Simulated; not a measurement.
# La3H7O8: results and run times by method

La3H7O8 has 18 atoms, and is taken here as neutral and with spin multiplicity 1. A run at the RPA@PBE/def2-SVP level (243 basis functions) needed 23 s, on 4 threads of an Intel Xeon Platinum 8488C (Sapphire Rapids), building on an earlier run. Every run below took under a minute.

Neighbour distances: La–La 3.44 to 3.91 Å, La–O 2.23 to 2.52 Å, O–H 0.97 to 0.98 Å. Single points, computed with an electronic-structure code. Settings: no search from other starts; core potential; started from an earlier run. Each run used 4 threads of an Intel Xeon Platinum 8488C (Sapphire Rapids).

| Method | Basis | Energy (hartree) | Correlation energy (hartree) | HOMO–LUMO gap (eV) | Wall time | Notes |
| --- | --- | --- | --- | --- | --- | --- |
| PBE-D4 | def2-SVP (243 functions) | −700.40709 | – | 3.72 | 7.0 s |  |
| r²SCAN-D4 | def2-TZVP (410 functions) | −701.45539 | – | 4.62 | 21 s |  |
| PBE0-D4 | def2-SVP (243 functions) | −700.32364 | – | 5.79 | 13 s |  |
| MP2 | def2-SVP (243 functions) | −698.69659 | −2.09161 | – | 11 s | 8 frozen orbitals |
| RPA@PBE | def2-SVP (243 functions) | −699.54009 | −3.09336 | – | 23 s | 8 frozen orbitals |

No ratio to PBE-D4/def2-SVP is drawn for the higher levels, because of different settings or a start from an earlier run.

The RPA@PBE/def2-SVP run was launched with `dft run in.yaml --threads 4 --pin off --events-out ev --progress --plain --max-ram 6963MiB`.

Each time is the wall time of a single run on a host shared with other jobs, which makes it rough. The times of the program are those of a development build of December 2026. Results belong to these settings; their convergence is not shown here.
